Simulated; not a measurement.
# The cost of calculations on C4H8SeSi

C4H8SeSi (SMILES C1=C[SiH2][Se]CC1) has 14 atoms, and is taken here as neutral and with spin multiplicity 1. A run at the CCSD(T)/def2-SVP level (146 basis functions) finished in 33 s, on 4 threads of an Arm Neoverse V1.

Neighbour distances include: Si–Se 2.29 Å, C–Se 2.00 Å, Si–C 1.88 Å, C–C 1.35 to 1.52 Å. Single points, run with an electronic-structure code. Each one ran with 4 threads of an Arm Neoverse V1.
- MP2 (def2-TZVPP, 326 functions; 18 frozen orbitals): 14 s; energy −2846.03378 hartree, correlation energy −1.05420 hartree
- CCSD(T) (def2-SVP, 146 functions; 18 frozen orbitals): 33 s; energy −2845.37589 hartree, correlation energy −0.96603 hartree

No cost ratio is given, since the runs differ in settings.

Another geometry was used too. Neighbour distances include: Si–Se 2.28 Å, C–Se 1.98 Å, Si–C 1.88 Å, C–C 1.33 to 1.52 Å. Single point, run with an electronic-structure code. Settings: def2-SVP (146 functions); no search from other starts. r²SCAN-D4 took 2.7 s on 4 threads of an Arm Neoverse V1. Result: energy −2847.66433 hartree.

The CCSD(T)/def2-SVP run was launched with `dft run input.yaml --threads 4 --pin off --max-ram 7830MiB --events-out events.jsonl --progress --plain --runs-dir runs`.

Each time is the wall time of a single run on a host shared with other jobs, which makes it rough. The program was a development build of December 2026, and later builds may differ in speed. Unless noted, its times include a search for a lower state from other starts. The results hold for the settings shown, and need not be converged.
